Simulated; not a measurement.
# How long does CCSD(T) take for AlSi3H9O3?

AlSi3H9O3 (SMILES [SiH3][O][Al]([O][SiH3])[O][SiH3]) has 16 atoms, and is taken here as neutral and with spin multiplicity 1. A run at the CCSD(T)/def2-TZVPP level (387 basis functions) finished in 13 s, on one NVIDIA H100 GPU and 2 threads of an AMD EPYC 7R13 (Zen 3). Every run below took under a minute.

Neighbour distances: Si–O 1.62 Å, Al–O 1.67 Å, Si–H 1.49 Å. Single points, run with an electronic-structure code. Hardware for each run: one NVIDIA H100 GPU and 2 threads of an AMD EPYC 7R13 (Zen 3).

| Method | Basis | Energy (hartree) | Correlation energy (hartree) | HOMO–LUMO gap (eV) | Wall time | Notes |
| --- | --- | --- | --- | --- | --- | --- |
| LDA | def2-TZVPP (387 functions) | −1336.20994 | – | 5.15 | 2.7 s |  |
| BLYP-D4 | def2-TZVPP (387 functions) | −1342.40571 | – | 5.32 | 3.4 s |  |
| B97M-V | def2-TZVPP (387 functions) | −1342.08329 | – | 5.84 | 6.0 s |  |
| r²SCAN-D4 | def2-TZVPP (387 functions) | −1342.21771 | – | 6.12 | 5.5 s | also forces |
| BHLYP-D4 | def2-TZVPP (387 functions) | −1342.36235 | – | 9.84 | 3.3 s |  |
| HSE06-D4 | def2-TZVPP (387 functions) | −1341.66638 | – | 6.87 | 3.0 s |  |
| PBE0-D4 | def2-TZVPP (387 functions) | −1341.70387 | – | 7.65 | 4.6 s |  |
| B2PLYP | def2-TZVPP (387 functions) | −1341.81663 | – | – | 3.7 s | 23 frozen orbitals |
| MP2 | def2-QZVPP (721 functions) | −1340.31312 | −1.23329 | – | 6.0 s | 23 frozen orbitals |
| RPA@PBE | def2-TZVPP (387 functions) | −1340.85904 | −1.92921 | – | 2.8 s | 23 frozen orbitals |
| CCSD(T) | def2-TZVPP (387 functions) | −1340.27819 | −1.24645 | – | 13 s | 23 frozen orbitals |

No ratio to LDA/def2-TZVPP is drawn for the higher levels, because of different settings or a GPU on a shared host.

The CCSD(T)/def2-TZVPP run was launched with `dft run in.yaml --threads 2 --pin off --events-out ev --progress --plain --max-ram 22528MiB --backend cuda --devices 0, --max-vram 18GiB`.

Times are wall-clock times, each measured once on a shared host, where other jobs can slow it. Other jobs may have used the GPU too. The times of the program are those of a development build of December 2026. Unless noted, its times include a search for a lower state from other starts. The results hold for the settings shown, and need not be converged.
